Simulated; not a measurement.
# What r²SCAN and CCSD(T) cost for C2H9BO

C2H9BO (SMILES CC[BH2-][OH2+]) has 13 atoms, and is taken here as neutral and with spin multiplicity 1. A run at the CCSD(T)/def2-SVP level (101 basis functions) took 3.6 s, on 2 threads of an Intel Xeon 6975P-C (Granite Rapids). Every run below took under ten seconds.

Neighbour distances include: B–O 1.70 Å, C–C 1.53 Å, B–C 1.60 Å, O–H 0.97 Å. Single points, run with an electronic-structure code. Each run used 2 threads of an Intel Xeon 6975P-C (Granite Rapids).

| Method | Basis | Energy (hartree) | Correlation energy (hartree) | Wall time | Notes |
| --- | --- | --- | --- | --- | --- |
| MP2 | def2-TZVPP (250 functions) | −181.31698 | −0.74045 | 3.0 s | 4 frozen orbitals |
| CCSD(T) | def2-SVP (101 functions) | −181.03816 | −0.66847 | 3.6 s | 4 frozen orbitals |

No cost ratio is given, since the runs differ in settings.

Another geometry was used too. Neighbour distances include: B–O 1.70 Å, C–C 1.53 Å, B–C 1.62 Å, O–H 0.96 to 0.97 Å. Single point, computed with an electronic-structure code. Settings: def2-SVP (101 functions); no search from other starts. r²SCAN-D4 took 0.80 s on 2 threads of an Intel Xeon 6975P-C (Granite Rapids). Result: energy −181.43840 hartree, HOMO–LUMO gap 6.60 eV.

The CCSD(T)/def2-SVP run was launched with `dft run input.yaml --threads 2 --pin off --max-ram 5220MiB --events-out events.jsonl --progress --plain --runs-dir runs`.

Each time is the wall time of a single run on a shared host, where other jobs can slow it. The times of the program are those of a development build of December 2026. Unless noted, its times include a search for a lower state from other starts. The results hold for the settings shown, and need not be converged.
